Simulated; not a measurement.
# Timings for GaGeNH5: HF and r²SCAN

GaGeNH5 (SMILES [NH2]1[GaH][GeH2]<-1) has 8 atoms, and is taken here as neutral and with spin multiplicity 2. A run at the r²SCAN-D4/def2-SVP level (103 basis functions) needed 3.6 s, on 2 threads of an Intel Xeon Platinum 8488C (Sapphire Rapids). Every run below took under a minute.

Neighbour distances include: Ga–Ge 2.69 Å, Ge–N 2.07 Å, Ga–N 2.14 Å, Ge–H 1.59 to 1.60 Å. Single points, computed with an electronic-structure code. Settings: unrestricted. Hardware for each run: 2 threads of an Intel Xeon Platinum 8488C (Sapphire Rapids).

| Method | Basis | Energy (hartree) | Wall time | Notes |
| --- | --- | --- | --- | --- |
| r²SCAN-D4 | def2-SVP (103 functions) | −4058.96636 | 3.6 s | no search from other starts |
| HF | STO-3G (46 functions) | −4009.32139 | 12 s |  |

No cost ratio is given, since the runs differ in settings. ⟨S²⟩ of the unrestricted determinant reaches 1.19, against 0.75 for a pure spin state.

The r²SCAN-D4/def2-SVP run was launched with `dft run input.yaml --threads 2 --pin off --max-ram 4350MiB --events-out events.jsonl --progress --plain --runs-dir runs`.

Each time is the wall time of a single run on a host shared with other jobs, which makes it rough. The program was a development build of December 2026, and later builds may differ in speed. Unless noted, its times include a search for a lower state from other starts. Results belong to these settings; their convergence is not shown here.
